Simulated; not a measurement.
# The cost of calculations on COTeZn

COTeZn has 4 atoms, and is taken here as neutral and with spin multiplicity 3, which need not be its ground state. A run at the PBE0/def2-TZVPD level (187 basis functions) needed 25 s, on 2 threads of an Arm Neoverse V1.

Neighbour distances: Zn–Te 2.61 Å, Zn–C 2.15 Å, C–O 1.16 Å. Single points, computed with an electronic-structure code. Settings: unrestricted. Each run used 2 threads of an Arm Neoverse V1.

| Method | Basis | Energy (hartree) | Wall time | Notes |
| --- | --- | --- | --- | --- |
| r²SCAN-D4 | def2-SVP (85 functions) | −2160.38523 | 5.1 s | no search from other starts; core potential |
| HF | STO-3G (55 functions) | −8415.83849 | 33 s |  |

No ratio is drawn from the two times, since the runs differ in settings. ⟨S²⟩ of the unrestricted determinant reaches 3.06, against 2.00 for a pure spin state.

Another geometry was used too. Neighbour distances: Zn–Te 2.33 Å, Zn–C 2.01 Å, C–O 1.14 Å. Single point, computed with an electronic-structure code. Settings: def2-TZVPD (187 functions); unrestricted; core potential. PBE0 took 25 s on 2 threads of an Arm Neoverse V1. Result: energy −2160.38766 hartree.

The PBE0/def2-TZVPD run was launched with `dft run input.yaml --threads 2 --pin off --max-ram 4350MiB --events-out events.jsonl --progress --plain --runs-dir runs`.

Each time is the wall time of a single run on a shared host, where other jobs can slow it. The program was a development build of December 2026, and later builds may differ in speed. Unless noted, its times include a search for a lower state from other starts. Results belong to these settings; their convergence is not shown here.
